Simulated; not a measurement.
# CH3ClSi2: results and run times by method

CH3ClSi2 has 7 atoms, and is taken here as neutral and with spin multiplicity 1. A run at the CCSD(T)/def2-TZVPP level (199 basis functions) needed 28 s, on 2 threads of an Intel Xeon 6975P-C (Granite Rapids). Every run below took under a minute.

Neighbour distances: Si–Si 2.56 Å, C–Cl 1.71 Å, Si–C 1.75 to 1.80 Å, Si–H 1.49 to 1.59 Å. Single points, computed with an electronic-structure code. Settings: def2-TZVPP (199 functions). Hardware for each run: 2 threads of an Intel Xeon 6975P-C (Granite Rapids).
- PBE-D4: 1.6 s; energy −1078.53402 hartree
- r²SCAN-D4: 3.5 s; energy −1078.95280 hartree
- B3LYP-D4: 2.7 s; energy −1079.12772 hartree
- PBE0-D4: 2.8 s; energy −1078.62320 hartree, HOMO–LUMO gap 4.98 eV
- ωB97M-V: 7.0 s; energy −1078.97974 hartree
- CCSD(T) (16 frozen orbitals): 28 s; energy −1077.58723 hartree, correlation energy −0.65687 hartree

With matching settings and hardware, r²SCAN-D4 took about 2.2 times as long as PBE-D4, ωB97M-V about 4.5 times and CCSD(T) about 18 times.

The CCSD(T) run was launched with `dft run in.yaml --threads 2 --pin off --events-out ev --progress --plain --max-ram 4352MiB`.

Each time is the wall time of a single run on a shared host, where other jobs can slow it. The program was a development build of December 2026, and later builds may differ in speed. Unless noted, its times include a search for a lower state from other starts. Results belong to these settings; their convergence is not shown here.
